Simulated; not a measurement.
# How long does CCSDT(Q) take for SiP2H?

SiP2H has 4 atoms, and is taken here as neutral and with spin multiplicity 6, which need not be its ground state. A run at the CCSDT(Q)/cc-pVDZ level (59 basis functions) finished in 57 s, on 1 thread of an Arm Neoverse V2. Every run below took under a minute.

Neighbour distances: Si–P 2.12 to 2.20 Å, P–H 1.42 Å. Single points, run with an electronic-structure code. Hardware for each run: 1 thread of an Arm Neoverse V2.

| Method | Basis | Energy (hartree) | Correlation energy (hartree) | Wall time | Notes |
| --- | --- | --- | --- | --- | --- |
| PBE | cc-pVDZ (59 functions) | −972.13080 | – | 4.0 s | unrestricted |
| r²SCAN | cc-pVDZ (59 functions) | −972.52227 | – | 8.5 s | unrestricted |
| HF | cc-pVDZ (59 functions) | −970.86518 | – | 1.1 s | unrestricted |
| B3LYP | cc-pVDZ (59 functions) | −972.64160 | – | 2.6 s | unrestricted |
| PBE0 | cc-pVDZ (59 functions) | −972.22185 | – | 2.6 s | unrestricted |
| ωB97M-V | cc-pVDZ (59 functions) | −972.52166 | – | 13 s | unrestricted |
| B2PLYP | cc-pVDZ (59 functions) | −972.20042 | – | 3.2 s | 15 frozen orbitals; unrestricted |
| MP2 | cc-pVDZ (59 functions) | −971.09237 | −0.23782 | 1.1 s | 15 frozen orbitals; restricted open-shell |
| RPA@PBE | cc-pVDZ (59 functions) | −971.28748 | −0.45091 | 6.5 s | 15 frozen orbitals; unrestricted |
| MRCISD+Q(11,8) | STO-3G (28 functions) | −959.92609 | – | 1.6 s | restricted open-shell |
| CCSD(T) | cc-pVDZ (59 functions) | −971.14828 | −0.28310 | 4.1 s | 15 frozen orbitals; unrestricted |
| CCSDT(Q) | cc-pVDZ (59 functions) | −971.15066 | −0.28548 | 57 s | 15 frozen orbitals; unrestricted |

No ratio to PBE/cc-pVDZ is drawn for the higher levels, because of different settings or searches for a lower state. CCSDT(Q)/cc-pVDZ lies 2.38 millihartree below CCSD(T)/cc-pVDZ.

The CCSDT(Q)/cc-pVDZ run was launched with `dft run in.yaml --threads 1 --pin off --events-out ev --progress --plain --max-ram 2393MiB`.

Times are wall-clock times, each measured once on a shared host, where other jobs can slow it. The program was a development build of December 2026, and later builds may differ in speed. Unless noted, its times include a search for a lower state from other starts. Results belong to these settings; their convergence is not shown here.
